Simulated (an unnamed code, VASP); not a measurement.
# Timings for Ba2Be: r²SCAN

The system is a crystal of composition Ba2Be. A relaxation of cell and atoms at the r²SCAN level (3 atoms, 6×6×6 k mesh) took 2.8 min in the unnamed code, on 1 thread of an Intel Xeon 6975P-C (Granite Rapids).

Starting cell: 3 atoms, space group I4/mmm, edges of 5.132 Å, angles of 125°, 125° and 81.5°, 29.10 Å³ per atom. Relaxation of cell and atoms, run with the unnamed code. Settings: plane waves to 500 eV with PAW; a 6×6×6 k mesh; no spin polarisation. r²SCAN took 2.8 min on 1 thread of an Intel Xeon 6975P-C (Granite Rapids). Result: relaxed volume 41.65 Å³/atom, no gap.

Another cell: 3 atoms, space group I4/mmm, edges of 8.148 Å, angles of 151.3°, 151.3° and 41°, 41.48 Å³ per atom. Single point with forces and stress, computed with VASP 6.6.1. Settings: plane waves to 600 eV with PAW (Ba_sv, Be); a 16×16×16 k mesh; no spin polarisation; PBEsol. Result: no gap, pressure −1.1 GPa.

The r²SCAN run was launched with `dft run input.yaml --threads 1 --pin off --max-ram 2560MiB --backend cpu --events-out ev --progress --plain --runs-dir out`.

Times are wall-clock times, each measured once on a host shared with other jobs, which makes it rough. The times of the unnamed code are those of a development build of December 2026. The results hold for the settings shown, and need not be converged.
